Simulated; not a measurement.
# Timings for SiH4ClF2: PBE, MP2 and more

SiH4ClF2 has 8 atoms, and is taken here with a charge of −1 and with spin multiplicity 1. A run at the MP2/def2-TZVP level (160 basis functions) took 6.3 s, on 1 thread of an Intel Xeon at 2.5 GHz (Skylake/Cascade Lake). Every run below took under a minute.

Neighbour distances: Si–Cl 2.05 Å, Si–H 1.48 Å. No bond of normal length joins SiH3Cl, F, H and F, which come within 1.14 Å. Single points, run with an electronic-structure code. Settings: def2-TZVP (160 functions). Each run used 1 thread of an Intel Xeon at 2.5 GHz (Skylake/Cascade Lake).

| Method | Energy (hartree) | Correlation energy (hartree) | Wall time | Notes |
| --- | --- | --- | --- | --- |
| PBE | −951.48089 | – | 5.1 s |  |
| HF | −949.83847 | – | 3.6 s |  |
| B3LYP-D4 | −952.07177 | – | 7.2 s |  |
| HSE06-D4 | −951.52685 | – | 8.4 s |  |
| ωB97X | −951.96909 | – | 17 s |  |
| B2PLYP | −951.65246 | – | 12 s | 12 frozen orbitals |
| MP2 | −950.69829 | −0.85981 | 6.3 s | 12 frozen orbitals |

At the same numerical settings on the same kind of machine, HSE06-D4 took about 1.6 times as long as PBE, B2PLYP about 2.4 times and MP2 about 1.2 times.

The MP2 run was launched with `dft run molecule.yaml --threads 1 --pin off --max-ram 2610MiB --events-out events.jsonl --progress --plain --runs-dir runs`.

Each time is the wall time of a single run on a host shared with other jobs, which makes it rough. The times of the program are those of a development build of December 2026. Unless noted, its times include a search for a lower state from other starts. The results hold for the settings shown, and need not be converged.
